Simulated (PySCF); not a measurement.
# C3H10AlO: results and run times by method

C3H10AlO has 15 atoms, and is taken here as neutral and with spin multiplicity 2. A run at the MP2/def2-TZVPP level (306 basis functions) finished in 7.6 min in PySCF, on 2 threads of an Arm Neoverse V2. Every run below took under ten minutes.

Neighbour distances include: Al–O 1.89 Å, Al–C 1.95 to 2.11 Å, Al–H 1.86 Å, O–H 0.96 Å. The geometry comes from a search for a transition state. Single points, run with PySCF 2.14.0. Settings: def2-TZVPP (306 functions); unrestricted; density fitting. Each one ran with 2 threads of an Arm Neoverse V2.

| Method | Energy (hartree) | Correlation energy (hartree) | Dipole (D) | Wall time | Notes |
| --- | --- | --- | --- | --- | --- |
| SVWN5 | −435.29835 | – | 1.61 | 60 s |  |
| ωB97M-V | −437.91737 | – | 1.78 | 5.4 min |  |
| MP2 | −437.12007 | −0.86681 | – | 7.6 min | 9 frozen orbitals |

With matching settings and hardware, ωB97M-V took about 5.4 times as long as SVWN5, and MP2 about 7.6 times.

The MP2 run was launched with `python input.py`.

Each time is the wall time of a single run on a shared host, where other jobs can slow it. Results belong to these settings; their convergence is not shown here.
